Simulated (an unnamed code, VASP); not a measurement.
# What PBE and r²SCAN cost for AgSnF6

The system is a periodic cell of composition AgSnF6. A run at the r²SCAN level (8 atoms, 4×5×4 shifted k mesh) needed 37 min in VASP, with 1 MPI rank on an AMD EPYC (Zen 3).

Starting cell: 8 atoms, space group P-1, edges of 5.334, 5.443 and 5.737 Å, angles of 64.3°, 89.3° and 61.5°, 15.99 Å³ per atom. Relaxation of cell and atoms, run with the unnamed code. Further output: populations. Settings: plane waves to 420 eV with PAW; an 8×8×8 k mesh; spin-polarised; PBE. Result: relaxed volume 16.45 Å³/atom, gap 0.53 eV, net moment 1.00 μB.

Another cell: 8 atoms, space group P-1, edges of 5.162, 5.211 and 5.587 Å, angles of 115.7°, 89.3° and 118.8°, 14.37 Å³ per atom. Single point with forces, stress and fields on a grid, run with VASP 6.6.1. Settings: plane waves to 660 eV with PAW (Ag, F, Sn_d); a 4×5×4 shifted k mesh; no spin polarisation. r²SCAN took 37 min with 1 MPI rank on an AMD EPYC (Zen 3). Result: no gap, pressure 6.1 GPa, largest force 0.899 eV/Å.

The forces show that the atoms are well away from equilibrium. The time of r²SCAN includes a first step with PBE, which took 9.8 min.

Each step of the r²SCAN run was launched with `mpirun -np 1 vasp_std > vasp.out`.

Times are wall-clock times, each measured once on a host shared with other jobs, which makes it rough. The unnamed code was a development build of December 2026. Gaps are read on the k mesh, which can miss the band edges. Results belong to these settings; their convergence is not shown here.
